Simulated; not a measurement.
# How long does r²SCAN take for C6H7N3?

C6H7N3 (SMILES CCn1nccc1C#N) has 16 atoms, and is taken here as neutral and with spin multiplicity 1. A run at the r²SCAN-D4/def2-SVP level (161 basis functions) needed 2.8 s, on 4 threads of an Arm Neoverse V1.

Neighbour distances: N–N 1.32 Å, C–N 1.15 to 1.44 Å, C–C 1.39 to 1.53 Å, C–H 1.07 to 1.09 Å. Single points, run with an electronic-structure code. Hardware for each run: 4 threads of an Arm Neoverse V1.

| Method | Basis | Energy (hartree) | Wall time | Notes |
| --- | --- | --- | --- | --- |
| r²SCAN-D4 | def2-SVP (161 functions) | −396.55420 | 2.8 s | no search from other starts |
| HF | STO-3G (52 functions) | −389.68505 | 0.26 s |  |

No cost ratio is given, since the runs differ in settings.

The r²SCAN-D4/def2-SVP run was launched with `dft run input.yaml --threads 4 --pin off --max-ram 7830MiB --events-out events.jsonl --progress --plain --runs-dir runs`.

Each time is the wall time of a single run on a shared host, where other jobs can slow it. The times of the program are those of a development build of December 2026. Unless noted, its times include a search for a lower state from other starts. Results belong to these settings; their convergence is not shown here.
